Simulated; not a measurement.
# What r²SCAN and B97 cost for C6H3ClHf

C6H3ClHf (SMILES C#[C][Hf]([Cl])([C]#C)[C]#C) has 11 atoms, and is taken here as neutral and with spin multiplicity 3, which need not be its ground state. A run at the B97/x2c-TZVPPall level (367 basis functions) finished in 5.0 min, on 4 threads of an AMD EPYC 9R45 (Zen 5). Every run below took under ten minutes.

Neighbour distances: Hf–Cl 2.33 Å, Hf–C 2.16 Å, C–C 1.22 Å, C–H 1.07 Å. Single point with forces, run with an electronic-structure code. Settings: x2c-TZVPPall (367 functions); unrestricted. B97 took 5.0 min on 4 threads of an AMD EPYC 9R45 (Zen 5). Result: energy −15772.35000 hartree, dipole 3.31 D.

Another geometry was used too. Neighbour distances: Hf–Cl 2.37 Å, Hf–C 2.25 Å, C–C 1.21 Å, C–H 1.06 Å. Single point, run with an electronic-structure code. Settings: def2-SVP (149 functions); unrestricted; no search from other starts; core potential. r²SCAN-D4 took 95 s on 2 threads of an Arm Neoverse V1. Result: energy −737.94393 hartree.

The B97/x2c-TZVPPall run was launched with `dft run in.yaml --threads 4 --pin off --events-out ev --progress --plain --max-ram 11315MiB`.

Times are wall-clock times, each measured once on a shared host, where other jobs can slow it. The times of the program are those of a development build of December 2026. Unless noted, its times include a search for a lower state from other starts. The results hold for the settings shown, and need not be converged.
